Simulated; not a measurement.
# How long does PBE0 take for C10H26GaN?

C10H26GaN has 38 atoms, and is taken here with a charge of +1 and with spin multiplicity 2. A run at the PBE0-D4/def2-SVP level (316 basis functions) finished in 29 s, on 4 threads of an Arm Neoverse V1, building on an earlier run.

Neighbour distances include: Ga–N 2.12 Å, Ga–C 1.99 to 2.26 Å, C–N 1.52 Å, C–C 1.49 to 1.54 Å. Single points, computed with an electronic-structure code. Settings: def2-SVP (316 functions); unrestricted; no search from other starts; started from an earlier run. Hardware for each run: 4 threads of an Arm Neoverse V1.

| Method | Energy (hartree) | Wall time |
| --- | --- | --- |
| PBE-D4 | −2374.61712 | 19 s |
| PBE0-D4 | −2374.74631 | 29 s |

No cost ratio is given, because of a start from an earlier run.

The PBE0-D4 run was launched with `dft run in.yaml --threads 4 --pin off --events-out ev --progress --plain --max-ram 6963MiB`.

Times are wall-clock times, each measured once on a host shared with other jobs, which makes it rough. The times of the program are those of a development build of December 2026. Results belong to these settings; their convergence is not shown here.
